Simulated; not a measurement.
# How long does B2GP-PLYP take for CH4AlNSeSi?

CH4AlNSeSi has 9 atoms, and is taken here with a charge of −1 and with spin multiplicity 2. A run at the B2GP-PLYP/aug-pcseg-2 level (343 basis functions) took 2.1 min, on 4 threads of an Arm Neoverse V1.

Neighbour distances include: C–Se 1.76 Å, Si–N 1.76 Å, Al–N 1.82 Å, Si–C 1.82 Å. Single point with forces, run with an electronic-structure code. Settings: STO-3G (50 functions); unrestricted. B3LYP took 1.2 s on 4 threads of an Arm Neoverse V1. Result: energy −2994.41819 hartree.

Another geometry was used too. Neighbour distances include: C–Se 1.69 Å, Si–N 1.95 Å, Al–N 1.76 Å, Si–C 1.82 Å. The geometry need not be a minimum. Single point with forces, computed with an electronic-structure code. Settings: aug-pcseg-2 (343 functions); unrestricted. B2GP-PLYP (21 frozen orbitals) took 2.1 min on 4 threads of an Arm Neoverse V1. Result: energy −3027.85084 hartree.

The B2GP-PLYP/aug-pcseg-2 run was launched with `dft run in.yaml --threads 4 --pin off --events-out ev --progress --plain --max-ram 10444MiB`.

Times are wall-clock times, each measured once on a shared host, where other jobs can slow it. The times of the program are those of a development build of December 2026. Unless noted, its times include a search for a lower state from other starts. Results belong to these settings; their convergence is not shown here.
